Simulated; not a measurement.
# What r²SCAN and CCSD(T) cost for C4H6BFO

C4H6BFO (SMILES FC1=COCBC1) has 13 atoms, and is taken here as neutral and with spin multiplicity 1. A run at the CCSD(T)/def2-SVP level (128 basis functions) took 29 s, on 2 threads of an Intel Xeon at 2.7 GHz. Every run below took under a minute.

Neighbour distances include: C–F 1.35 Å, C–O 1.35 to 1.42 Å, C–C 1.34 to 1.48 Å, B–C 1.56 Å. Single points, computed with an electronic-structure code. Hardware for each run: 2 threads of an Intel Xeon at 2.7 GHz.
- MP2 (def2-TZVPP, 301 functions; 7 frozen orbitals): 12 s; energy −355.26112 hartree, correlation energy −1.21640 hartree
- CCSD(T) (def2-SVP, 128 functions; 7 frozen orbitals): 29 s; energy −354.68527 hartree, correlation energy −1.05357 hartree

No ratio is drawn from the two times, since the runs differ in settings.

Another geometry was used too. Neighbour distances include: C–F 1.37 Å, C–O 1.35 to 1.43 Å, C–C 1.33 to 1.49 Å, B–C 1.57 Å. Single point, run with an electronic-structure code. Settings: def2-SVP (128 functions); no search from other starts. r²SCAN-D4 took 2.5 s on 2 threads of an Intel Xeon at 2.7 GHz. Result: energy −355.44554 hartree.

The CCSD(T)/def2-SVP run was launched with `dft run input.yaml --threads 2 --pin off --max-ram 4350MiB --events-out events.jsonl --progress --plain --runs-dir runs`.

Each time is the wall time of a single run on a host shared with other jobs, which makes it rough. The program was a development build of December 2026, and later builds may differ in speed. Unless noted, its times include a search for a lower state from other starts. The results hold for the settings shown, and need not be converged.
